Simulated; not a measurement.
# The cost of calculations on C2H4ClMg

C2H4ClMg (SMILES C[CH]1[Mg]<-[Cl]1) has 8 atoms, and is taken here as neutral and with spin multiplicity 2. A run at the CCSD(T)/def2-SVP level (84 basis functions) took 14 s, on 2 threads of an Arm Neoverse V1. Every run below took under a minute.

Neighbour distances include: Mg–Cl 2.69 Å, C–Cl 1.93 Å, Mg–C 2.14 Å, C–C 1.51 Å. Single points, computed with an electronic-structure code. Settings: unrestricted. Each one ran with 2 threads of an Arm Neoverse V1.

| Method | Basis | Energy (hartree) | Correlation energy (hartree) | Wall time | Notes |
| --- | --- | --- | --- | --- | --- |
| MP2 | def2-TZVPP (192 functions) | −737.90740 | −0.72071 | 6.6 s | 8 frozen orbitals |
| CCSD(T) | def2-SVP (84 functions) | −737.36728 | −0.49495 | 14 s | 8 frozen orbitals |

No ratio is drawn from the two times, since the runs differ in settings.

Another geometry was used too. Neighbour distances include: Mg–Cl 2.58 Å, C–Cl 1.82 Å, Mg–C 2.19 Å, C–C 1.51 Å. Single point, computed with an electronic-structure code. Settings: def2-SVP (84 functions); unrestricted; no search from other starts. r²SCAN-D4 took 3.3 s on 2 threads of an Arm Neoverse V1. Result: energy −738.48024 hartree.

The CCSD(T)/def2-SVP run was launched with `dft run input.yaml --threads 2 --pin off --max-ram 4350MiB --events-out events.jsonl --progress --plain --runs-dir runs`.

Times are wall-clock times, each measured once on a host shared with other jobs, which makes it rough. The program was a development build of December 2026, and later builds may differ in speed. Unless noted, its times include a search for a lower state from other starts. The results hold for the settings shown, and need not be converged.
